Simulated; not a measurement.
# Li14 at 6 levels of theory: results, times and hardware

Li14 has 14 atoms, and is taken here as neutral and with spin multiplicity 1. A run at the CCSD(T)/def2-SVP level (126 basis functions) needed 43 s, on 4 threads of an Arm Neoverse V1, building on an earlier run.

Neighbour distances: Li–Li 2.59 to 3.15 Å. Single points, computed with an electronic-structure code. Settings: no search from other starts; started from an earlier run. Each one ran with 4 threads of an Arm Neoverse V1.
- PBE (def2-TZVP, 196 functions; also forces): 3.9 s; energy −105.00424 hartree, HOMO–LUMO gap 0.72 eV, dipole 0.49 D
- r²SCAN (def2-TZVP, 196 functions): 8.0 s; energy −105.23004 hartree, HOMO–LUMO gap 0.81 eV
- BHLYP (def2-TZVP, 196 functions): 5.5 s; energy −105.22436 hartree, HOMO–LUMO gap 2.51 eV
- PBE0 (def2-TZVP, 196 functions): 4.8 s; energy −105.05562 hartree, HOMO–LUMO gap 1.60 eV
- B2PLYP (def2-TZVP, 196 functions; no frozen orbitals): 9.5 s; energy −105.16716 hartree
- CCSD(T) (def2-SVP, 126 functions; no frozen orbitals): 43 s; energy −104.48240 hartree, correlation energy −0.33160 hartree

No ratio to PBE/def2-TZVP is drawn for the higher levels, since the runs differ in settings.

The CCSD(T)/def2-SVP run was launched with `dft run in.yaml --threads 4 --pin off --events-out ev --progress --plain --max-ram 3916MiB`.

Times are wall-clock times, each measured once on a host shared with other jobs, which makes it rough. The program was a development build of December 2026, and later builds may differ in speed. Results belong to these settings; their convergence is not shown here.
